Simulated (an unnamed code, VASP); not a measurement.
# KB9N9: results and run times by method

The system is a slab of composition KB9N9. A relaxation of the atoms at the r²SCAN level (19 atoms, 2×2×1 k mesh) finished in 3.1 min in the unnamed code, on 4 threads of an Intel Xeon 6975P-C (Granite Rapids).

Starting cell: 19 atoms, edges of 7.530, 7.530 and 11.000 Å, angles of 90°, 90° and 120°. Relaxation of the atoms, computed with the unnamed code. Further output: fields on a grid. Settings: plane waves to 500 eV with PAW; a 2×2×1 k mesh; spin-polarised. r²SCAN took 3.1 min on 4 threads of an Intel Xeon 6975P-C (Granite Rapids). Result: no gap, net moment 0.50 μB.

Cell: 19 atoms, edges of 7.530, 7.530 and 11.000 Å, angles of 90°, 90° and 120°. Its atoms' positions may differ from those above. Single point with forces, stress and populations, run with VASP 6.6.1. Settings: plane waves to 520 eV with PAW (B, K_sv, N); a 2×2×1 k mesh; spin-polarised; PBEsol. Result: no gap, largest force 0.010 eV/Å.

The r²SCAN run was launched with `dft run input.yaml --threads 4 --pin off --max-ram 10240MiB --backend cpu --events-out ev --progress --plain --runs-dir out`.

Times are wall-clock times, each measured once on a host shared with other jobs, which makes it rough. The times of the unnamed code are those of a development build of December 2026. The 2×2×1 mesh is coarse, and a denser one would cost more. The results hold for the settings shown, and need not be converged.
